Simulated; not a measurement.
How long does PBE0 take for BSi2H7O3?

BSi2H7O3 has 13 atoms, and is taken here with a charge of +1 and with spin multiplicity 2. A run at the PBE0/def2-SVPD level (193 basis functions) needed 52 s, on 2 threads of an Intel Xeon Platinum 8375C (Ice Lake).

Neighbour distances: Si–O 1.68 Å, B–O 1.36 to 1.37 Å, Si–H 1.49 Å, O–H 0.96 Å. Single point, run with an electronic-structure code. Settings: def2-SVPD (193 functions); unrestricted. PBE0 took 52 s on 2 threads of an Intel Xeon Platinum 8375C (Ice Lake). Result: energy −832.66848 hartree.

Another geometry was used too. Neighbour distances: Si–O 1.65 Å, B–O 1.36 to 1.37 Å, Si–H 1.48 Å, O–H 0.96 Å. Single point with forces, computed with an electronic-structure code. Settings: def2-SVPD (193 functions); unrestricted. PBE-D3(BJ)-ATM took 55 s on 4 threads of an Arm Neoverse V2. Result: energy −832.62856 hartree.

The PBE0 run was launched with:
    dft run input.yaml --threads 2 --pin off --max-ram 6090MiB --events-out events.jsonl --progress --plain --runs-dir runs

Times are wall-clock times, each measured once on a host shared with other jobs, which makes it rough. The times of the program are those of a development build of December 2026. Unless noted, its times include a search for a lower state from other starts. Results belong to these settings; their convergence is not shown here.
